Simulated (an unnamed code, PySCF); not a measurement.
# What r²SCAN and CCSD(T) cost for C6H9NS

C6H9NS (SMILES N#CC1(S)CCCC1) has 17 atoms, and is taken here as neutral and with spin multiplicity 1. A run at the CCSD(T)/def2-SVP level (161 basis functions) finished in 1.7 min in the unnamed code, on 2 threads of an Intel Xeon at 2.7 GHz.

Neighbour distances include: C–S 1.87 Å, C–N 1.16 Å, C–C 1.46 to 1.55 Å, S–H 1.35 Å. Single points, computed with the unnamed code. Each run used 2 threads of an Intel Xeon at 2.7 GHz.
- MP2 (def2-TZVPP, 385 functions; 12 frozen orbitals): 47 s; energy −685.89649 hartree, correlation energy −1.36559 hartree
- CCSD(T) (def2-SVP, 161 functions; 12 frozen orbitals): 1.7 min; energy −685.30280 hartree, correlation energy −1.22560 hartree

No cost ratio is given, since the runs differ in settings.

Another geometry was used too. Neighbour distances include: C–S 1.86 Å, C–N 1.14 Å, C–C 1.44 to 1.54 Å, S–H 1.33 Å. TDDFT calculation with polarisability and fields on a grid, computed with PySCF 2.14.0 (with in-house routines). Settings: def2-SVPD (239 functions); density fitting; PBE0 (6 singlets and 2 triplets). Result: lowest singlet excitation 5.16 eV, HOMO–LUMO gap 6.80 eV.

Neighbour distances include: C–S 1.86 Å, C–N 1.14 Å, C–C 1.44 to 1.54 Å, S–H 1.33 Å. Single point, computed with the unnamed code. Settings: def2-SVP (161 functions); no search from other starts. r²SCAN-D4 took 4.8 s on 2 threads of an Intel Xeon at 2.7 GHz. Result: energy −686.44564 hartree, HOMO–LUMO gap 5.36 eV.

The CCSD(T)/def2-SVP run was launched with `dft run input.yaml --threads 2 --pin off --max-ram 5220MiB --events-out events.jsonl --progress --plain --runs-dir runs`.

Each time is the wall time of a single run on a host shared with other jobs, which makes it rough. The times of the unnamed code are those of a development build of December 2026. Unless noted, its times include a search for a lower state from other starts. The results hold for the settings shown, and need not be converged.
